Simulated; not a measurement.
# C2HBGe at 2 levels of theory: results, times and hardware

C2HBGe (SMILES C#C[B]=[Ge]) has 5 atoms, and is taken here as neutral and with spin multiplicity 1. A run at the r²SCAN-D4/def2-SVP level (79 basis functions) finished in 42 s, on 1 thread of an AMD EPYC (Zen 3). Every run below took under a minute.

Neighbour distances: B–Ge 1.90 Å, C–C 1.22 Å, B–C 1.45 Å, C–H 1.05 Å. Single points, run with an electronic-structure code. Hardware for each run: 1 thread of an AMD EPYC (Zen 3).

| Method | Basis | Energy (hartree) | Wall time | Notes |
| --- | --- | --- | --- | --- |
| r²SCAN-D4 | def2-SVP (79 functions) | −2178.08154 | 42 s | no search from other starts |
| HF | STO-3G (34 functions) | −2151.26661 | 16 s |  |

No ratio is drawn from the two times, since the runs differ in settings. A busy host probably lengthened the run of HF/STO-3G.

The r²SCAN-D4/def2-SVP run was launched with `dft run input.yaml --threads 1 --pin off --max-ram 2610MiB --events-out events.jsonl --progress --plain --runs-dir runs`.

Times are wall-clock times, each measured once on a host shared with other jobs, which makes it rough. The times of the program are those of a development build of December 2026. Unless noted, its times include a search for a lower state from other starts. The results hold for the settings shown, and need not be converged.
